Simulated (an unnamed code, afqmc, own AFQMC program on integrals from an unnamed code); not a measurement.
What PBE and CCSDT(Q) cost for GeSiH2

GeSiH2 has 4 atoms, and is taken here as neutral and with spin multiplicity 3, which need not be its ground state. A run at the CCSDT(Q)/cc-pVDZ level (55 basis functions) finished in 15 s in the unnamed code, on 1 thread of an Arm Neoverse V2.

Neighbour distances: Ge–Si 2.25 Å, Si–H 1.49 Å. Single points, run with the unnamed code. Each one ran with 1 thread of an Arm Neoverse V2.

Method          Basis                   Energy (hartree)  Correlation energy (hartree)  Dipole (D)  Wall time  Notes
PBE             cc-pVDZ (55 functions)  −2367.11044       –                             –           4.4 s      unrestricted
revPBE          cc-pVDZ (55 functions)  −2367.36240       –                             –           4.6 s      unrestricted
r²SCAN          cc-pVDZ (55 functions)  −2367.53731       –                             1.27        8.0 s      unrestricted; also forces
HF              cc-pVDZ (55 functions)  −2365.36509       –                             –           1.7 s      unrestricted
B3LYP           cc-pVDZ (55 functions)  −2367.64465       –                             –           2.4 s      unrestricted
BHLYP           cc-pVDZ (55 functions)  −2367.55760       –                             –           2.2 s      unrestricted
PBE0            cc-pVDZ (55 functions)  −2367.19299       –                             1.18        2.8 s      unrestricted; also forces
B2PLYP          cc-pVDZ (55 functions)  −2367.02738       –                             –           3.0 s      19 frozen orbitals; unrestricted
MP2             cc-pVDZ (55 functions)  −2365.52558       −0.16048                      –           2.0 s      14 frozen orbitals; unrestricted; also forces
RPA@PBE         cc-pVDZ (55 functions)  −2365.64366       −0.30615                      –           7.5 s      19 frozen orbitals; unrestricted
SC-NEVPT2(4,5)  6-31G (46 functions)    −2365.08231       –                             –           0.99 s     frozen core; restricted open-shell; no search from other starts
CCSD(T)         cc-pVDZ (55 functions)  −2365.55011       −0.18501                      –           6.5 s      19 frozen orbitals; unrestricted; also forces
CCSDT           6-31G (46 functions)    −2365.10563       −0.10529                      –           5.5 s      19 frozen orbitals; restricted open-shell
CCSDT(Q)        cc-pVDZ (55 functions)  −2365.55169       −0.18660                      –           15 s       19 frozen orbitals; unrestricted

No ratio to PBE/cc-pVDZ is drawn for the higher levels, because of different settings or searches for a lower state. CCSDT(Q)/cc-pVDZ lies 1.58 millihartree below CCSD(T)/cc-pVDZ.

Another geometry was used too. Neighbour distances: Ge–Si 2.34 Å, Si–H 1.50 Å. Single point, computed with afqmc (an in-house AFQMC program). Settings: cc-pVDZ (55 functions); unrestricted; 10 correlated electrons; integrals made beforehand. AFQMC/CISD (phaseless, with the CISD trial state; statistical error 0.53 millihartree) result: energy −2365.55627 hartree.

The CCSDT(Q)/cc-pVDZ run was launched with:
    dft run in.yaml --threads 1 --pin off --events-out ev --progress --plain --max-ram 2393MiB

Times are wall-clock times, each measured once on a shared host, where other jobs can slow it. The unnamed code was a development build of December 2026, and later builds may differ in speed. Unless noted, its times include a search for a lower state from other starts. The results hold for the settings shown, and need not be converged.
